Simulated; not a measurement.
# CH9FSeSi3: results and run times by method

CH9FSeSi3 (SMILES F[SiH](C[SiH3])[Se][SiH3]) has 15 atoms, and is taken here as neutral and with spin multiplicity 1. A run at the CCSD(T)/def2-SVP level (159 basis functions) finished in 40 s, on 4 threads of an Arm Neoverse V2. Every run below took under a minute.

Neighbour distances include: Si–Se 2.27 to 2.29 Å, Si–F 1.63 Å, Si–C 1.86 to 1.89 Å, Si–H 1.49 Å. Single points, run with an electronic-structure code. Each run used 4 threads of an Arm Neoverse V2.
- MP2 (def2-TZVPP, 362 functions; 26 frozen orbitals): 12 s; energy −3410.49167 hartree, correlation energy −1.07344 hartree
- CCSD(T) (def2-SVP, 159 functions; 26 frozen orbitals): 40 s; energy −3409.58853 hartree, correlation energy −0.95595 hartree

No cost ratio is given, since the runs differ in settings.

Another geometry was used too. Neighbour distances include: Si–Se 2.28 to 2.29 Å, Si–F 1.62 Å, Si–C 1.88 to 1.90 Å, Si–H 1.45 to 1.47 Å. Single point, run with an electronic-structure code. Settings: def2-SVP (159 functions); no search from other starts. r²SCAN-D4 took 2.6 s on 4 threads of an Arm Neoverse V2. Result: energy −3412.68183 hartree.

The CCSD(T)/def2-SVP run was launched with `dft run input.yaml --threads 4 --pin off --max-ram 7830MiB --events-out events.jsonl --progress --plain --runs-dir runs`.

Each time is the wall time of a single run on a host shared with other jobs, which makes it rough. The times of the program are those of a development build of December 2026. Unless noted, its times include a search for a lower state from other starts. Results belong to these settings; their convergence is not shown here.
